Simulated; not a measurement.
# LiMgH: results and run times by method

LiMgH has 3 atoms, and is taken here as neutral and with spin multiplicity 1. A run at the full CI/cc-pVTZ level (78 basis functions) finished in 44 s, on 1 thread of an Arm Neoverse V1. Every run below took under a minute.

Neighbour distances: Li–Mg 2.85 Å, Mg–H 1.81 Å, Li–H 1.79 Å. Single points, computed with an electronic-structure code.

| Method | Basis | Energy (hartree) | Correlation energy (hartree) | Wall time | Hardware | Notes |
| --- | --- | --- | --- | --- | --- | --- |
| PBE | cc-pVTZ (78 functions) | −207.99914 | – | 13 s | 1 thread, Arm Neoverse V1 | unrestricted |
| r²SCAN | cc-pVTZ (78 functions) | −208.11606 | – | 20 s | 1 thread, Arm Neoverse V1 | unrestricted |
| HF | cc-pVTZ (78 functions) | −207.60818 | – | 1.2 s | 1 thread, Arm Neoverse V1 | unrestricted |
| B3LYP | cc-pVTZ (78 functions) | −208.18307 | – | 12 s | 1 thread, Arm Neoverse V1 | unrestricted |
| PBE0 | cc-pVTZ (78 functions) | −208.02346 | – | 5.5 s | 1 thread, Arm Neoverse V1 | unrestricted |
| ωB97M-V | cc-pVTZ (78 functions) | −208.12340 | – | 15 s | 1 thread, Arm Neoverse V1 | unrestricted |
| B2PLYP | cc-pVTZ (78 functions) | −208.01680 | – | 10 s | 1 thread, Arm Neoverse V1 | 6 frozen orbitals; unrestricted |
| RPA@PBE | cc-pVTZ (78 functions) | −207.72975 | −0.13837 | 18 s | 1 thread, Arm Neoverse V1 | 6 frozen orbitals; unrestricted |
| CCSD(T) | cc-pVTZ (78 functions) | −207.67276 | −0.07801 | 0.96 s | 1 thread, Arm Neoverse V1 | 6 frozen orbitals |
| CCSD(T) | def2-QZVPP (128 functions) | −207.67594 | −0.07906 | 7.0 s | 1 thread, Arm Neoverse N1 | 6 frozen orbitals |
| CCSDT(Q) | cc-pVTZ (78 functions) | −207.67321 | −0.07846 | 13 s | 1 thread, Arm Neoverse V1 | 6 frozen orbitals |
| full CI | cc-pVTZ (78 functions) | −207.67322 | – | 44 s | 1 thread, Arm Neoverse V1 | 6 frozen orbitals |

With matching settings and hardware, full CI/cc-pVTZ took about 3.5 times as long as CCSDT(Q)/cc-pVTZ. ⟨S²⟩ of the unrestricted determinant reaches 0.77, against 0.00 for a pure spin state. CCSDT(Q)/cc-pVTZ lies 0.45 millihartree below CCSD(T)/cc-pVTZ.

The full CI/cc-pVTZ run was launched with `dft run in.yaml --threads 1 --pin off --events-out ev --progress --plain --max-ram 2393MiB`.

Times are wall-clock times, each measured once on a host shared with other jobs, which makes it rough. The program was a development build of December 2026, and later builds may differ in speed. Unless noted, its times include a search for a lower state from other starts. Results belong to these settings; their convergence is not shown here.
